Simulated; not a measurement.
# The cost of calculations on Ag2HgSnS4

The system is a crystal of composition Ag2HgSnS4. A run at the r²SCAN level (8 atoms, 6×6×6 k mesh) took 34 s, on 2 threads of an Arm Neoverse V2. Every run below took under a minute.

Cell: 8 atoms, space group I-4, edges of 7.074 Å, angles of 130.8°, 130.8° and 72.1°, 24.78 Å³ per atom. Single points with forces and stress, run with an electronic-structure code. Settings: a 6×6×6 k mesh; no spin polarisation. Each run used 2 threads of an Arm Neoverse V2.
- PBE (plane waves to 420 eV with PAW; also bands on a path): 20 s; gap 0.11 eV, pressure 1.7 GPa, largest force 0.231 eV/Å
- r²SCAN (plane waves to 500 eV with PAW): 34 s; gap 0.44 eV, pressure 0.0 GPa, largest force 0.001 eV/Å

No cost ratio is given, since the runs differ in settings.

The r²SCAN run was launched with `dft run input.yaml --threads 2 --pin off --max-ram 3686MiB --backend cpu --events-out ev --progress --plain --runs-dir out`.

Times are wall-clock times, each measured once on a host shared with other jobs, which makes it rough. The program was a development build of December 2026, and later builds may differ in speed. Gaps are read on the k mesh, which can miss the band edges. Results belong to these settings; their convergence is not shown here.
